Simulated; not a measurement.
KNaBH: results and run times by method

KNaBH has 4 atoms, and is taken here as neutral and with spin multiplicity 1. A run at the CCSD(T)/def2-SVPD level (73 basis functions) took 8.4 s, on 1 thread of an Intel Xeon at 2.5 GHz (Skylake/Cascade Lake).

Neighbour distances: K–Na 3.20 Å, Na–B 2.49 Å, B–H 1.20 Å. Single points, computed with an electronic-structure code. Settings: def2-SVPD (73 functions). Each one ran with 1 thread of an Intel Xeon at 2.5 GHz (Skylake/Cascade Lake).

Method            Energy (hartree)  Correlation energy (hartree)  Wall time  Notes
PBE-D4            −786.99296        –                             7.2 s
SVWN5             −784.49660        –                             3.3 s
B97M-V            −787.18918        –                             29 s
HF                −785.97161        –                             2.6 s
B3LYP-D3(BJ)-ATM  −787.40938        –                             7.5 s
HSE06-D4          −787.04168        –                             6.3 s
ωB97M-V           −787.30322        –                             20 s
B2PLYP            −787.03087        –                             13 s       7 frozen orbitals
MP2               −786.11913        −0.14752                      3.3 s      7 frozen orbitals
RPA@PBE           −786.26410        −0.30972                      15 s       7 frozen orbitals
CCSD(T)           −786.16381        −0.19220                      8.4 s      7 frozen orbitals

With matching settings and hardware, ωB97M-V took about 7.7 times as long as HF. No ratio to HF is drawn for the other higher levels, because of different settings, searches for a lower state or possibly different loads on the hosts. MP2 gives 77 % of the correlation energy of CCSD(T).

The CCSD(T) run was launched with:
    dft run job.yaml --threads 1 --pin off --max-ram 2610MiB --events-out events.jsonl --progress --plain --runs-dir runs

Times are wall-clock times, each measured once on a host shared with other jobs, which makes it rough. The times of the program are those of a development build of December 2026. Unless noted, its times include a search for a lower state from other starts. The results hold for the settings shown, and need not be converged.
